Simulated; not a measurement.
# C2BeS2 at 3 levels of theory: results, times and hardware

C2BeS2 (SMILES [S][Be][C][C][S]) has 5 atoms, and is taken here as neutral and with spin multiplicity 3, which need not be its ground state. A run at the CCSD(T)/def2-TZVPP level (165 basis functions) took 90 s, on 2 threads of an Arm Neoverse N1. Every run below took under five minutes.

Neighbour distances: C–S 1.60 Å, Be–S 1.89 Å, C–C 1.24 Å, Be–C 1.63 Å. Single points, computed with an electronic-structure code. Settings: unrestricted. Hardware for each run: 2 threads of an Arm Neoverse N1.

| Method | Basis | Energy (hartree) | Wall time | Notes |
| --- | --- | --- | --- | --- |
| r²SCAN-D4 | def2-SVP (73 functions) | −886.85345 | 41 s | no search from other starts |
| HF | STO-3G (33 functions) | −875.58245 | 9.3 s |  |

No cost ratio is given, since the runs differ in settings. ⟨S²⟩ of the unrestricted determinant reaches 2.29, against 2.00 for a pure spin state.

Another geometry was used too. Neighbour distances: C–S 1.59 Å, Be–S 1.89 Å, C–C 1.26 Å, Be–C 1.62 Å. Single point, run with an electronic-structure code. Settings: def2-TZVPP (165 functions); unrestricted. CCSD(T) (12 frozen orbitals) took 90 s on 2 threads of an Arm Neoverse N1. Result: energy −886.17492 hartree, correlation energy −0.71230 hartree.

⟨S²⟩ of the unrestricted determinant reaches 2.21, against 2.00 for a pure spin state.

The CCSD(T)/def2-TZVPP run was launched with `dft run input.yaml --threads 2 --pin off --max-ram 4350MiB --events-out events.jsonl --progress --plain --runs-dir runs`.

Each time is the wall time of a single run on a host shared with other jobs, which makes it rough. The times of the program are those of a development build of December 2026. Unless noted, its times include a search for a lower state from other starts. Results belong to these settings; their convergence is not shown here.
